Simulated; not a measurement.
# The cost of calculations on C2H4FSi

C2H4FSi (SMILES F[SiH]1[CH-]C1) has 8 atoms, and is taken here with a charge of −1 and with spin multiplicity 1. A run at the r²SCAN-D4/def2-SVPD level (119 basis functions) finished in 7.0 s, on 2 threads of an AMD EPYC (Zen 3). Every run below took under ten seconds.

Neighbour distances include: Si–F 1.71 Å, Si–C 1.82 to 1.88 Å, C–C 1.55 Å, Si–H 1.47 Å. Single points, computed with an electronic-structure code. Hardware for each run: 2 threads of an AMD EPYC (Zen 3).

| Method | Basis | Energy (hartree) | Wall time | Notes |
| --- | --- | --- | --- | --- |
| r²SCAN-D4 | def2-SVPD (119 functions) | −467.60017 | 7.0 s | no search from other starts |
| HF | STO-3G (28 functions) | −460.48289 | 0.85 s |  |

No cost ratio is given, since the runs differ in settings.

The r²SCAN-D4/def2-SVPD run was launched with `dft run input.yaml --threads 2 --pin off --max-ram 4350MiB --events-out events.jsonl --progress --plain --runs-dir runs`.

Each time is the wall time of a single run on a shared host, where other jobs can slow it. The program was a development build of December 2026, and later builds may differ in speed. Unless noted, its times include a search for a lower state from other starts. The results hold for the settings shown, and need not be converged.
